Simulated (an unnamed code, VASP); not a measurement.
# How long does HSE06 take for K8Mg7CdF24?

The system is a supercell of composition K8Mg7CdF24. A run at the HSE06 level (40 atoms, 1×1×1 shifted k mesh) finished in 70 s in the unnamed code, on 7 threads of an Arm Neoverse V2.

Cell: 40 atoms, edges of 7.983 Å, angles of 90°, 12.72 Å³ per atom. Single points with forces, populations and analysis of states, computed with the unnamed code. Settings: a 1×1×1 shifted k mesh; no spin polarisation; symmetry off. Hardware for each run: 7 threads of an Arm Neoverse V2.

| Method | Basis | Gap (eV) | Largest force (eV/Å) | Wall time |
| --- | --- | --- | --- | --- |
| r²SCAN | PAW, 500 eV | 7.92 | 0.128 | 13 s |
| HSE06 | PAW, 420 eV | 9.36 | 0.126 | 70 s |

No cost ratio is given, since the runs differ in settings.

The cell is the same as above. Single points with forces and stress, run with VASP 6.6.1. Settings: plane waves to 520 eV with PAW (Cd, F, K_sv, Mg); a 1×1×1 shifted k mesh; no spin polarisation; symmetry off. Each one ran with 1 MPI rank on an Intel Xeon Platinum 8259CL (Cascade Lake).

| Method | Gap (eV) | Pressure (GPa) | Largest force (eV/Å) | Notes |
| --- | --- | --- | --- | --- |
| PBEsol | 6.92 | 3.0 | 0.158 |  |
| r²SCAN | 7.88 | 2.4 | 0.304 | also fields on a grid |

The gap is 0.96 eV wider with r²SCAN than with PBEsol.

The HSE06 run was launched with `dft run in.yaml --threads 7 --pin off --max-ram 13300MiB --runs-dir r --events-out ev --progress --plain`.

Each time is the wall time of a single run on a shared host, where other jobs can slow it. The unnamed code was a development build of December 2026, and later builds may differ in speed. Gaps lie between the cell's highest filled and lowest empty level on the k mesh. The 1×1×1 mesh is coarse, and a denser one would cost more. The results hold for the settings shown, and need not be converged.
